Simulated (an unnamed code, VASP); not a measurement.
# How long does r²SCAN take for CrPd?

The system is a crystal of composition CrPd. A relaxation of cell and atoms at the r²SCAN level (2 atoms, 14×14×14 k mesh) took 1.9 min in the unnamed code, on 1 thread of an Arm Neoverse V1.

Starting cell: 2 atoms, space group Pm-3m, edges of 3.066 Å, angles of 90°, 14.41 Å³ per atom. Relaxation of cell and atoms, computed with the unnamed code. Further output: populations. Settings: plane waves to 500 eV with PAW; a 14×14×14 k mesh; spin-polarised. r²SCAN took 1.9 min on 1 thread of an Arm Neoverse V1. Result: relaxed volume 15.14 Å³/atom, no gap, net moment 4.12 μB.

Starting cell: 2 atoms, space group Pm-3m, edges of 3.040 Å, angles of 90°, 14.05 Å³ per atom. Relaxation of cell and atoms, run with VASP 6.6.1. Further output: populations. Settings: plane waves to 500 eV with PAW (Cr_pv, Pd); a 14×14×14 k mesh; spin-polarised; PBEsol. Result: relaxed volume 14.39 Å³/atom, no gap, net moment 3.63 μB.

The r²SCAN run was launched with `dft run input.yaml --threads 1 --pin off --max-ram 2560MiB --backend cpu --events-out ev --progress --plain --runs-dir out`.

Times are wall-clock times, each measured once on a host shared with other jobs, which makes it rough. The times of the unnamed code are those of a development build of December 2026. With spin, its times can include a search for a lower state. Some runs may not have reached the lowest state. Results belong to these settings; their convergence is not shown here.
